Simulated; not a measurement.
C2H5AlO: results and run times by method

C2H5AlO has 9 atoms, and is taken here as neutral and with spin multiplicity 1. A run at the CCSD(T)/def2-TZVPP level (205 basis functions) finished in 65 s, on 2 threads of an Arm Neoverse V1. Every run below took under five minutes.

Neighbour distances include: Al–O 1.93 Å, Al–C 1.94 Å, C–O 1.26 Å, C–C 1.47 Å. Single points, computed with an electronic-structure code. Each one ran with 2 threads of an Arm Neoverse V1.

Method        Basis                       Energy (hartree)  Correlation energy (hartree)  HOMO–LUMO gap (eV)  Dipole (D)  Wall time  Notes
LDA           def2-TZVPP (205 functions)  −394.57841        –                             3.02                –           1.3 s
BLYP-D4       def2-TZVPP (205 functions)  −396.88748        –                             3.19                –           2.2 s
B97M-V        def2-TZVPP (205 functions)  −396.84949        –                             3.87                –           11 s
r²SCAN-D4     def2-TZVPP (205 functions)  −396.80861        –                             3.60                2.74        5.5 s      also forces
HF            def2-SVP (85 functions)     −395.21502        –                             –                   2.74        0.30 s     density fitting; also forces
CAM-B3LYP-D4  def2-TZVPP (205 functions)  −396.86283        –                             8.39                –           3.4 s
HSE06-D4      def2-TZVPP (205 functions)  −396.61495        –                             4.87                –           3.2 s
PBE0-D4       def2-TZVPP (205 functions)  −396.62959        –                             5.67                –           2.8 s
PBE-QIDH      def2-TZVPP (205 functions)  −396.51326        –                             –                   –           6.0 s      8 frozen orbitals
MP2           def2-QZVPP (391 functions)  −396.18041        −0.68438                      –                   –           21 s       8 frozen orbitals
RPA@PBE       def2-TZVPP (205 functions)  −396.50193        −1.07128                      –                   –           5.5 s      8 frozen orbitals
CCSD(T)       def2-TZVPP (205 functions)  −396.18080        −0.69937                      –                   –           65 s       8 frozen orbitals

With matching settings and hardware, PBE-QIDH/def2-TZVPP took about 4.6 times as long as LDA/def2-TZVPP, RPA@PBE/def2-TZVPP about 4.2 times and CCSD(T)/def2-TZVPP about 50 times. No ratio to LDA/def2-TZVPP is drawn for r²SCAN-D4/def2-TZVPP or MP2/def2-QZVPP, since the runs differ in settings.

The CCSD(T)/def2-TZVPP run was launched with:
    dft run in.yaml --threads 2 --pin off --events-out ev --progress --plain --max-ram 4352MiB

Times are wall-clock times, each measured once on a host shared with other jobs, which makes it rough. The program was a development build of December 2026, and later builds may differ in speed. Unless noted, its times include a search for a lower state from other starts. Results belong to these settings; their convergence is not shown here.
